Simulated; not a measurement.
# ScBiO3: results and run times by method

The system is a crystal of composition ScBiO3. A relaxation of cell and atoms at the r²SCAN level (10 atoms, 6×6×6 k mesh) needed 41 s, on 8 threads of an Intel Xeon 6975P-C (Granite Rapids). Every run below took under five minutes.

Starting cell: 10 atoms, space group R3c, edges of 5.918 Å, angles of 58.5°, 14.15 Å³ per atom. Relaxations of cell and atoms, run with an electronic-structure code. Further output: fields on a grid. Settings: no spin polarisation.

| Method | Basis | k mesh | Relaxed volume (Å³/atom) | Gap (eV) | Wall time | Hardware |
| --- | --- | --- | --- | --- | --- | --- |
| PBE | PAW (an earlier set), 420 eV | 6×6×6 | 14.10 | 3.13 | 25 s | 8 threads, Intel Xeon Platinum 8488C (Sapphire Rapids) |
| PBEsol | PAW (an earlier set), 420 eV | 9×9×9 | 13.48 | 3.13 | 67 s | 8 threads, Intel Xeon 6975P-C (Granite Rapids) |
| r²SCAN | PAW (an earlier set), 600 eV | 6×6×6 | 13.80 | 3.61 | 41 s | 8 threads, Intel Xeon 6975P-C (Granite Rapids) |

No ratio to PBE is drawn for r²SCAN, since the runs differ in hardware and settings.

The r²SCAN run was launched with `dft run input.yaml --threads 8 --pin off --max-ram 22528MiB --backend cpu --events-out ev --progress --plain --runs-dir out`.

Times are wall-clock times, each measured once on a shared host, where other jobs can slow it. The times of the program are those of a development build of December 2026. Gaps are read on the k mesh, which can miss the band edges. The results hold for the settings shown, and need not be converged.
